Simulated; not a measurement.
C4H3BF3NO: results and run times by method

C4H3BF3NO (SMILES Bc1cnc(C(F)(F)F)o1) has 13 atoms, and is taken here as neutral and with spin multiplicity 1. A run at the CCSD(T)/def2-SVP level (155 basis functions) needed 3.5 min, on 2 threads of an Intel Xeon at 2.5 GHz (Skylake/Cascade Lake). Every run below took under five minutes.

Neighbour distances include: C–F 1.33 to 1.34 Å, C–O 1.33 to 1.39 Å, C–N 1.30 to 1.37 Å, C–C 1.39 to 1.51 Å. Single points, computed with an electronic-structure code. Hardware for each run: 2 threads of an Intel Xeon at 2.5 GHz (Skylake/Cascade Lake).

Method   Basis                       Energy (hartree)  Correlation energy (hartree)  Wall time  Notes
MP2      def2-TZVPP (352 functions)  −607.63562        −1.87899                      60 s       10 frozen orbitals
CCSD(T)  def2-SVP (155 functions)    −606.59066        −1.56125                      3.5 min    10 frozen orbitals

No ratio is drawn from the two times, since the runs differ in settings.

Another geometry was used too. Neighbour distances include: C–F 1.33 to 1.34 Å, C–O 1.33 to 1.37 Å, C–N 1.30 to 1.35 Å, C–C 1.38 to 1.50 Å. Single point, computed with an electronic-structure code. Settings: def2-SVP (155 functions); no search from other starts. r²SCAN-D4 took 8.1 s on 2 threads of an Intel Xeon at 2.5 GHz (Skylake/Cascade Lake). Result: energy −607.80615 hartree, HOMO–LUMO gap 4.11 eV.

The CCSD(T)/def2-SVP run was launched with:
    dft run input.yaml --threads 2 --pin off --max-ram 5220MiB --events-out events.jsonl --progress --plain --runs-dir runs

Each time is the wall time of a single run on a shared host, where other jobs can slow it. The program was a development build of December 2026, and later builds may differ in speed. Unless noted, its times include a search for a lower state from other starts. The results hold for the settings shown, and need not be converged.
